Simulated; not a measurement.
# Timings for C7H8S: r²SCAN, CCSD(T) and more

C7H8S (SMILES C=Cc1cc(C)cs1) has 16 atoms, and is taken here as neutral and with spin multiplicity 1. A run at the CCSD(T)/def2-SVP level (156 basis functions) took 2.2 min, on 2 threads of an Intel Xeon at 2.5 GHz (Skylake/Cascade Lake). Every run below took under five minutes.

Neighbour distances: C–S 1.73 to 1.75 Å, C–C 1.34 to 1.50 Å, C–H 1.09 to 1.10 Å. Single points, run with an electronic-structure code. Each one ran with 2 threads of an Intel Xeon at 2.5 GHz (Skylake/Cascade Lake).

| Method | Basis | Energy (hartree) | Correlation energy (hartree) | Wall time | Notes |
| --- | --- | --- | --- | --- | --- |
| MP2 | def2-TZVPP (371 functions) | −668.64771 | −1.30668 | 58 s | 12 frozen orbitals |
| CCSD(T) | def2-SVP (156 functions) | −668.08186 | −1.17542 | 2.2 min | 12 frozen orbitals |

No cost ratio is given, since the runs differ in settings.

Another geometry was used too. Neighbour distances: C–S 1.72 to 1.74 Å, C–C 1.33 to 1.49 Å, C–H 1.07 to 1.09 Å. Single point, computed with an electronic-structure code. Settings: def2-SVP (156 functions); no search from other starts. r²SCAN-D4 took 7.2 s on 2 threads of an Intel Xeon at 2.5 GHz (Skylake/Cascade Lake). Result: energy −669.21691 hartree, HOMO–LUMO gap 3.59 eV.

The CCSD(T)/def2-SVP run was launched with `dft run input.yaml --threads 2 --pin off --max-ram 5220MiB --events-out events.jsonl --progress --plain --runs-dir runs`.

Each time is the wall time of a single run on a host shared with other jobs, which makes it rough. The program was a development build of December 2026, and later builds may differ in speed. Unless noted, its times include a search for a lower state from other starts. The results hold for the settings shown, and need not be converged.
